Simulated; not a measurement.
# Si16H28O at 8 levels of theory: results, times and hardware

Si16H28O has 45 atoms, and is taken here as neutral and with spin multiplicity 3, which need not be its ground state. A run at the RPA@PBE/def2-SVP level (442 basis functions) finished in 29 s, on one NVIDIA H100 GPU and 2 threads of an AMD EPYC 7R13 (Zen 3), building on an earlier run.

Neighbour distances: Si–Si 2.33 to 2.36 Å, Si–O 1.69 Å, Si–H 1.50 to 1.52 Å. Single points, run with an electronic-structure code. Settings: unrestricted; no search from other starts; started from an earlier run. Hardware for each run: one NVIDIA H100 GPU and 2 threads of an AMD EPYC 7R13 (Zen 3).

| Method | Basis | Energy (hartree) | Correlation energy (hartree) | Wall time | Notes |
| --- | --- | --- | --- | --- | --- |
| PBE-D4 | def2-TZVP (791 functions) | −4721.75731 | – | 27 s | density fitting |
| r²SCAN-D4 | def2-TZVP (791 functions) | −4723.75064 | – | 29 s | density fitting |
| PBE0-D4 | def2-TZVP (791 functions) | −4722.22524 | – | 30 s | density fitting |
| r²SCAN0-D4 | def2-TZVP (791 functions) | −4723.68738 | – | 31 s | density fitting |
| r²SCANh-D4 | def2-TZVP (791 functions) | −4723.72384 | – | 34 s | density fitting |
| PBE-QIDH | def2-TZVP (791 functions) | −4720.71634 | – | 39 s | 81 frozen orbitals; density fitting |
| MP2 | def2-SVP (442 functions) | −4714.33245 | −1.74436 | 20 s | 81 frozen orbitals |
| RPA@PBE | def2-SVP (442 functions) | −4715.71978 | −3.34256 | 29 s | 81 frozen orbitals |

No ratio to PBE-D4/def2-TZVP is drawn for the higher levels, because of different settings or a start from an earlier run. A busy host probably lengthened several of these runs.

The RPA@PBE/def2-SVP run was launched with `dft run in.yaml --threads 2 --pin off --events-out ev --progress --plain --max-ram 32768MiB --backend cuda --devices 0, --max-vram 18GiB`.

Each time is the wall time of a single run on a host shared with other jobs, which makes it rough. Other jobs may have used the GPU too. The program was a development build of December 2026, and later builds may differ in speed. The results hold for the settings shown, and need not be converged.
